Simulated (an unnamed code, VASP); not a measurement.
# The cost of calculations on Ba3MgTe4

The system is a crystal of composition Ba3MgTe4. A run at the r²SCAN level (8 atoms, 4×4×4 k mesh) took 19 s in the unnamed code, on 2 threads of an Arm Neoverse V1.

Cell: 8 atoms, space group Pm-3m, edges of 6.879 Å, angles of 90°, 40.70 Å³ per atom. Single points with forces and stress, run with the unnamed code. Settings: a 4×4×4 k mesh; no spin polarisation. Each one ran with 2 threads of an Arm Neoverse V1.

| Method | Basis | Gap (eV) | Pressure (GPa) | Wall time | Notes |
| --- | --- | --- | --- | --- | --- |
| PBE | PAW, 420 eV | none | 0.1 | 10 s | also bands on a path |
| r²SCAN | PAW, 500 eV | 0.32 | 0.0 | 19 s |  |

No cost ratio is given, since the runs differ in settings.

Starting cell: 8 atoms, space group Pm-3m, edges of 6.775 Å, angles of 90°, 38.88 Å³ per atom. Relaxation of cell and atoms, run with VASP 6.6.1. Settings: plane waves to 660 eV with PAW (Ba_sv, Mg, Te); a 4×4×4 k mesh; no spin polarisation; r²SCAN+rVV10. Result: relaxed volume 40.51 Å³/atom, gap 0.22 eV.

r²SCAN+rVV10 includes a first relaxation with PBE.

The r²SCAN run was launched with `dft run input.yaml --threads 2 --pin off --max-ram 3686MiB --backend cpu --events-out ev --progress --plain --runs-dir out`.

Times are wall-clock times, each measured once on a shared host, where other jobs can slow it. The unnamed code was a development build of December 2026, and later builds may differ in speed. Gaps are read on the k mesh, which can miss the band edges. Results belong to these settings; their convergence is not shown here.
